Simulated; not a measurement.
# How long does r²SCAN take for Mg3ZrN2?

The system is a crystal of composition Mg3ZrN2. A run at the r²SCAN level (6 atoms, 12×12×12 k mesh) finished in 85 s, on 1 thread of an Intel Xeon Platinum 8259CL (Cascade Lake). Every run below took under five minutes.

Cell: 6 atoms, space group R-3m, edges of 10.452 Å, angles of 17.7°, 15.30 Å³ per atom. Single points with forces and stress, computed with an electronic-structure code. Settings: a 12×12×12 k mesh; no spin polarisation. Each run used 1 thread of an Intel Xeon Platinum 8259CL (Cascade Lake).

| Method | Basis | Gap (eV) | Pressure (GPa) | Largest force (eV/Å) | Wall time | Notes |
| --- | --- | --- | --- | --- | --- | --- |
| PBE | PAW, 420 eV | none | 0.0 | 0.003 | 3.6 min | also bands on a path, DOS, Bader charges, populations and fields on a grid |
| r²SCAN | PAW, 500 eV | none | −1.5 | 0.131 | 85 s |  |

No cost ratio is given, since the runs differ in settings.

The r²SCAN run was launched with `dft run input.yaml --threads 1 --pin off --max-ram 2560MiB --backend cpu --events-out ev --progress --plain --runs-dir out`.

Each time is the wall time of a single run on a shared host, where other jobs can slow it. The times of the program are those of a development build of December 2026. Results belong to these settings; their convergence is not shown here.
